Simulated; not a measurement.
# How long does CCSD(T) take for C6H6FNS?

C6H6FNS (SMILES CC(S)=C(F)C=CC#N) has 15 atoms, and is taken here as neutral and with spin multiplicity 1. A run at the CCSD(T)/def2-SVP level (160 basis functions) finished in 5.1 min, on 2 threads of an AMD EPYC (Zen 3). Every run below took under ten minutes.

Neighbour distances include: C–S 1.76 Å, C–F 1.35 Å, C–N 1.16 Å, C–C 1.36 to 1.50 Å. Single points, computed with an electronic-structure code. Each one ran with 2 threads of an AMD EPYC (Zen 3).
- MP2 (def2-TZVPP, 374 functions; 13 frozen orbitals): 89 s; energy −783.79096 hartree, correlation energy −1.56582 hartree
- CCSD(T) (def2-SVP, 160 functions; 13 frozen orbitals): 5.1 min; energy −783.00893 hartree, correlation energy −1.36711 hartree

No cost ratio is given, since the runs differ in settings.

Another geometry was used too. Neighbour distances include: C–S 1.75 Å, C–F 1.36 Å, C–N 1.15 Å, C–C 1.35 to 1.49 Å. Single point, computed with an electronic-structure code. Settings: def2-SVP (160 functions); no search from other starts. r²SCAN-D4 took 12 s on 2 threads of an AMD EPYC (Zen 3). Result: energy −784.32944 hartree, HOMO–LUMO gap 2.84 eV.

The CCSD(T)/def2-SVP run was launched with `dft run input.yaml --threads 2 --pin off --max-ram 5220MiB --events-out events.jsonl --progress --plain --runs-dir runs`.

Each time is the wall time of a single run on a host shared with other jobs, which makes it rough. The program was a development build of December 2026, and later builds may differ in speed. Unless noted, its times include a search for a lower state from other starts. The results hold for the settings shown, and need not be converged.
